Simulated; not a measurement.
# Timings for CH8Ge: PBE, CCSD(T) and more

CH8Ge has 10 atoms, and is taken here as neutral and with spin multiplicity 1. A run at the CCSD(T)/def2-TZVPP level (191 basis functions) took 57 s, on 2 threads of an Arm Neoverse V1. Every run below took under a minute.

Neighbour distances: Ge–C 1.95 Å, Ge–H 1.54 Å, C–H 1.09 Å, H–H 0.75 Å. No bond of normal length joins CH6Ge and H2, which come within 2.99 Å. The geometry need not be a minimum. Single points, computed with an electronic-structure code. Each run used 2 threads of an Arm Neoverse V1.

| Method | Basis | Energy (hartree) | Correlation energy (hartree) | HOMO–LUMO gap (eV) | Wall time | Notes |
| --- | --- | --- | --- | --- | --- | --- |
| BLYP-D4 | def2-TZVPP (191 functions) | −2119.92436 | – | – | 1.9 s |  |
| PBE-D4 | def2-TZVPP (191 functions) | −2119.51128 | – | – | 1.9 s |  |
| B97M-V | def2-TZVPP (191 functions) | −2119.51559 | – | – | 8.5 s |  |
| r²SCAN-D4 | def2-TZVPP (191 functions) | −2119.86086 | – | – | 3.7 s |  |
| HF | STO-3G (31 functions) | −2093.78111 | – | – | 0.15 s |  |
| B3LYP-D4 | def2-TZVPP (191 functions) | −2119.96976 | – | – | 2.5 s |  |
| PBE0-D4 | def2-TZVPP (191 functions) | −2119.58171 | – | 9.85 | 2.5 s |  |
| ωB97M-V | def2-TZVPP (191 functions) | −2119.72922 | – | – | 9.0 s |  |
| B2PLYP | def2-TZVPP (191 functions) | −2119.48224 | – | – | 4.2 s | 10 frozen orbitals |
| MP2 | def2-QZVPP (386 functions) | −2118.67941 | −0.76426 | – | 18 s | 10 frozen orbitals |
| RPA@PBE | def2-TZVPP (191 functions) | −2118.68246 | −0.85095 | – | 3.9 s | 10 frozen orbitals |
| CCSD(T) | def2-TZVPP (191 functions) | −2118.41082 | −0.54061 | – | 57 s | 10 frozen orbitals |

With matching settings and hardware, B2PLYP/def2-TZVPP took about 2.3 times as long as PBE-D4/def2-TZVPP, RPA@PBE/def2-TZVPP about 2.1 times and CCSD(T)/def2-TZVPP about 31 times. No ratio to PBE-D4/def2-TZVPP is drawn for MP2/def2-QZVPP, since the runs differ in settings.

The CCSD(T)/def2-TZVPP run was launched with `dft run in.yaml --threads 2 --pin off --events-out ev --progress --plain --max-ram 4352MiB`.

Times are wall-clock times, each measured once on a shared host, where other jobs can slow it. The program was a development build of December 2026, and later builds may differ in speed. Unless noted, its times include a search for a lower state from other starts. Results belong to these settings; their convergence is not shown here.
